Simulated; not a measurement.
# How long does HSE06 take for MgCdO2?

The system is a crystal of composition MgCdO2. A run at the HSE06 level (4 atoms, 6×6×4 k mesh) took 45 s, on 2 threads of an Intel Xeon 6975P-C (Granite Rapids).

Cell: 4 atoms, space group P-4m2, edges of 3.371, 3.371 and 4.893 Å, angles of 90°, 13.90 Å³ per atom. Single points with forces and stress, computed with an electronic-structure code. Settings: no spin polarisation.
- PBE (plane waves to 420 eV with PAW; 8×8×6 mesh; also bands on a path and fields on a grid): 3.3 s on 2 threads of an Intel Xeon 6975P-C (Granite Rapids); gap 1.09 eV, pressure 3.8 GPa, largest force 0.054 eV/Å
- r²SCAN (plane waves to 500 eV with PAW; 6×6×4 mesh): 4.8 s on 2 threads of an Arm Neoverse V1; gap 1.52 eV, pressure 0.0 GPa, largest force 0.005 eV/Å
- HSE06 (plane waves to 420 eV with PAW; 6×6×4 mesh; also bands on a path): 45 s on 2 threads of an Intel Xeon 6975P-C (Granite Rapids); gap 2.49 eV, pressure 0.0 GPa, largest force 0.120 eV/Å
- PBE0 (plane waves to 420 eV with PAW; 6×6×4 mesh; also bands on a path): 50 s on 2 threads of an Intel Xeon 6975P-C (Granite Rapids); gap 3.18 eV, pressure −0.1 GPa, largest force 0.125 eV/Å

No ratio to PBE is drawn for r²SCAN, HSE06 or PBE0, since the runs differ in hardware or settings.

Starting cell: 4 atoms, space group P-4m2, edges of 3.417, 3.417 and 4.926 Å, angles of 90°, 14.38 Å³ per atom. Relaxation of cell and atoms, run with an electronic-structure code. Settings: plane waves to 500 eV with PAW; a 6×6×6 k mesh; no spin polarisation. r²SCAN took 19 s on 2 threads of an Intel Xeon 6975P-C (Granite Rapids). Result: relaxed volume 13.90 Å³/atom, gap 1.52 eV.

The HSE06 run was launched with `dft run input.yaml --threads 2 --pin off --max-ram 2211MiB --backend cpu --events-out ev --progress --plain --runs-dir out`.

Each time is the wall time of a single run on a host shared with other jobs, which makes it rough. The times of the program are those of a development build of December 2026. Gaps are read on the k mesh, which can miss the band edges. The results hold for the settings shown, and need not be converged.
